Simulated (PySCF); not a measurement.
# The cost of calculations on C6H9FO

C6H9FO has 17 atoms, and is taken here as neutral and with spin multiplicity 1. An NMR calculation at the PBE0/pcSseg-1 level (181 basis functions) finished in 36 s in PySCF, on 1 thread of an Arm Neoverse V1.

Neighbour distances: C–F 1.37 Å, C–O 1.37 to 1.42 Å, C–C 1.53 to 1.87 Å, C–H 1.08 to 1.09 Å. NMR calculations, run with PySCF 2.14.0 (with in-house routines). Settings: density fitting. Each run used 1 thread of an Arm Neoverse V1.

| Method | Basis | Mean C shielding (ppm) | Mean H shielding (ppm) | HOMO–LUMO gap (eV) | Wall time | Notes |
| --- | --- | --- | --- | --- | --- | --- |
| HCTH407 | pcseg-1 (157 functions) | 132.4 | 28.83 | 6.93 | 20 s | continuum solvent, chloroform; also field gradients |
| KT2 | def2-SVP (157 functions) | 139.2 | 28.84 | 7.24 | 19 s | continuum solvent, dichloromethane |
| PBE0 | pcSseg-1 (181 functions) | 129.0 | 28.86 | 9.22 | 36 s | also field gradients and fields on a grid |

No ratio to HCTH407/pcseg-1 is drawn for PBE0/pcSseg-1, since the runs differ in settings.

Times are wall-clock times, each measured once on a shared host, where other jobs can slow it. Results belong to these settings; their convergence is not shown here.
